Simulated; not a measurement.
Timings for CH6BGa: BLYP, CCSD(T) and more

CH6BGa (SMILES B[CH2][GaH2]) has 9 atoms, and is taken here as neutral and with spin multiplicity 1. A run at the CCSD(T)/def2-TZVPP level (194 basis functions) finished in 53 s, on 2 threads of an Arm Neoverse V2.

Neighbour distances include: Ga–C 2.01 Å, B–C 1.51 Å, Ga–H 1.57 Å, C–H 1.09 Å. Single points, computed with an electronic-structure code. Each one ran with 2 threads of an Arm Neoverse V2.

Method      Basis                       Energy (hartree)  Correlation energy (hartree)  HOMO–LUMO gap (eV)  Dipole (D)  Wall time  Notes
BLYP-D4     def2-TZVPP (194 functions)  −1991.44185       –                             4.03                –           1.9 s
revPBE-D4   def2-TZVPP (194 functions)  −1991.26149       –                             4.17                –           1.7 s
B97M-V      def2-TZVPP (194 functions)  −1991.05410       –                             4.50                –           9.5 s
r²SCAN-D4   def2-TZVPP (194 functions)  −1991.35028       –                             4.61                1.32        4.2 s      also forces
HSE06-D4    def2-TZVPP (194 functions)  −1991.05963       –                             5.30                –           2.7 s
PBE0-D4     def2-TZVPP (194 functions)  −1991.06563       –                             6.07                –           2.4 s
r²SCANh-D4  def2-TZVPP (194 functions)  −1991.33840       –                             5.32                –           3.9 s
PBE-QIDH    def2-TZVPP (194 functions)  −1990.71550       –                             –                   –           4.2 s      11 frozen orbitals
MP2         def2-QZVPP (383 functions)  −1990.11296       −0.78166                      –                   –           15 s       11 frozen orbitals
RPA@PBE     def2-TZVPP (194 functions)  −1990.12959       −0.89005                      –                   –           3.8 s      11 frozen orbitals
CCSD(T)     def2-TZVPP (194 functions)  −1989.85648       −0.56902                      –                   –           53 s       11 frozen orbitals

At the same numerical settings on the same kind of machine, PBE-QIDH/def2-TZVPP took about 2.3 times as long as BLYP-D4/def2-TZVPP, RPA@PBE/def2-TZVPP about 2.0 times and CCSD(T)/def2-TZVPP about 28 times. No ratio to BLYP-D4/def2-TZVPP is drawn for r²SCAN-D4/def2-TZVPP or MP2/def2-QZVPP, since the runs differ in settings.

The CCSD(T)/def2-TZVPP run was launched with:
    dft run in.yaml --threads 2 --pin off --events-out ev --progress --plain --max-ram 4352MiB

Each time is the wall time of a single run on a shared host, where other jobs can slow it. The times of the program are those of a development build of December 2026. Unless noted, its times include a search for a lower state from other starts. Results belong to these settings; their convergence is not shown here.
